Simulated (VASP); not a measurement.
# What PBE and r²SCAN cost for W

The system is a crystal of composition W. A relaxation of cell and atoms at the r²SCAN level (2 atoms, 6×6×6 k mesh) needed 17 min in VASP, with 1 MPI rank on an Intel Xeon 6975P-C (Granite Rapids).

Starting cell: 2 atoms, space group R-3m, edges of 3.781 Å, angles of 54.5°, 16.65 Å³ per atom. Relaxations of cell and atoms, computed with VASP 6.6.1. Settings: plane waves to 600 eV with PAW (W_sv); a 6×6×6 k mesh; no spin polarisation.
- PBE: 6.9 min with 1 MPI rank on an AMD EPYC 7R13 (Zen 3); relaxed volume 16.58 Å³/atom, no gap
- PBEsol: 13 min with 1 MPI rank on an Intel Xeon Platinum 8259CL (Cascade Lake); relaxed volume 16.11 Å³/atom, no gap
- r²SCAN: 17 min with 1 MPI rank on an Intel Xeon 6975P-C (Granite Rapids); relaxed volume 16.36 Å³/atom, no gap

No ratio to PBE is drawn for r²SCAN, since the runs differ in hardware and settings. The cell relaxes to 16.36 Å³ per atom with r²SCAN, against 16.58 with PBE. The time of r²SCAN includes a first step with PBE, which took 8.5 s.

Each step of the r²SCAN run was launched with `mpirun -np 1 vasp_std > vasp.out`.

Each time is the wall time of a single run on a host shared with other jobs, which makes it rough. The results hold for the settings shown, and need not be converged.
